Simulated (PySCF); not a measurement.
Timings for LuH2: BP86 and TPSSh

LuH2 has 3 atoms, and is taken here with a charge of +1 and with spin multiplicity 1. A run at the TPSSh level (43 basis functions) needed 0.80 s in PySCF, on 2 threads of an Intel Xeon 6975P-C (Granite Rapids), building on an earlier run.

Neighbour distances: Lu–H 1.87 Å. Single points with forces, computed with PySCF 2.14.0. Settings: Lu lcecp-1-SVP with ECP60, H def2-SVP (43 functions); density fitting; 14 f electrons in the core, outside the multiplicity; started from an earlier run. Hardware for each run: 2 threads of an Intel Xeon 6975P-C (Granite Rapids).

Method  Energy (hartree)  HOMO–LUMO gap (eV)  Wall time
BP86    −40.91257         3.02                0.70 s
TPSSh   −40.86021         4.02                0.80 s

No ratio is drawn from the two times, because of a start from an earlier run.

The TPSSh run was launched with:
    OMP_NUM_THREADS=2 python run.py

Times are wall-clock times, each measured once on a shared host, where other jobs can slow it. Results belong to these settings; their convergence is not shown here.
